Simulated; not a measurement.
# TiN3H6F at 3 levels of theory: results, times and hardware

TiN3H6F has 11 atoms, and is taken here as neutral and with spin multiplicity 1. A run at the CCSD(T)/def2-SVP level (117 basis functions) finished in 43 s, on 2 threads of an Arm Neoverse N1. Every run below took under a minute.

Neighbour distances include: Ti–F 1.76 Å, Ti–N 1.86 to 2.25 Å, N–N 1.39 Å, Ti–H 1.70 Å. Single points, run with an electronic-structure code. Each run used 2 threads of an Arm Neoverse N1.

| Method | Basis | Energy (hartree) | Correlation energy (hartree) | Wall time | Notes |
| --- | --- | --- | --- | --- | --- |
| MP2 | def2-TZVPP (272 functions) | −1116.21375 | −1.34234 | 15 s | 9 frozen orbitals |
| CCSD(T) | def2-SVP (117 functions) | −1115.51461 | −1.09534 | 43 s | 9 frozen orbitals |

No ratio is drawn from the two times, since the runs differ in settings.

Another geometry was used too. Neighbour distances include: Ti–F 1.75 Å, Ti–N 1.85 to 2.46 Å, N–N 1.42 Å, Ti–H 1.62 Å. Single point, run with an electronic-structure code. Settings: def2-SVP (117 functions); no search from other starts. r²SCAN-D4 took 5.1 s on 2 threads of an Arm Neoverse N1. Result: energy −1116.79301 hartree, HOMO–LUMO gap 4.14 eV.

The CCSD(T)/def2-SVP run was launched with `dft run input.yaml --threads 2 --pin off --max-ram 5220MiB --events-out events.jsonl --progress --plain --runs-dir runs`.

Times are wall-clock times, each measured once on a shared host, where other jobs can slow it. The program was a development build of December 2026, and later builds may differ in speed. Unless noted, its times include a search for a lower state from other starts. Results belong to these settings; their convergence is not shown here.
